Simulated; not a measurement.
# C4H8BCl: results and run times by method

C4H8BCl (SMILES BC1CCC1Cl) has 14 atoms, and is taken here as neutral and with spin multiplicity 1. A run at the CCSD(T)/def2-SVP level (128 basis functions) needed 20 s, on 2 threads of an Intel Xeon Platinum 8259CL (Cascade Lake).

Neighbour distances include: C–Cl 1.80 Å, C–C 1.54 to 1.56 Å, B–C 1.55 Å, C–H 1.10 to 1.11 Å. Single points, computed with an electronic-structure code. Each one ran with 2 threads of an Intel Xeon Platinum 8259CL (Cascade Lake).
- MP2 (def2-TZVPP, 309 functions; 10 frozen orbitals): 13 s; energy −641.30480 hartree, correlation energy −0.96469 hartree
- CCSD(T) (def2-SVP, 128 functions; 10 frozen orbitals): 20 s; energy −640.85260 hartree, correlation energy −0.86686 hartree

No cost ratio is given, since the runs differ in settings.

Another geometry was used too. Neighbour distances include: C–Cl 1.78 Å, C–C 1.53 to 1.55 Å, B–C 1.56 Å, C–H 1.09 to 1.10 Å. Single point, run with an electronic-structure code. Settings: def2-SVP (128 functions); no search from other starts. r²SCAN-D4 took 2.8 s on 2 threads of an Intel Xeon Platinum 8259CL (Cascade Lake). Result: energy −641.80965 hartree, HOMO–LUMO gap 4.69 eV.

The CCSD(T)/def2-SVP run was launched with `dft run input.yaml --threads 2 --pin off --max-ram 5220MiB --events-out events.jsonl --progress --plain --runs-dir runs`.

Each time is the wall time of a single run on a host shared with other jobs, which makes it rough. The times of the program are those of a development build of December 2026. Unless noted, its times include a search for a lower state from other starts. Results belong to these settings; their convergence is not shown here.
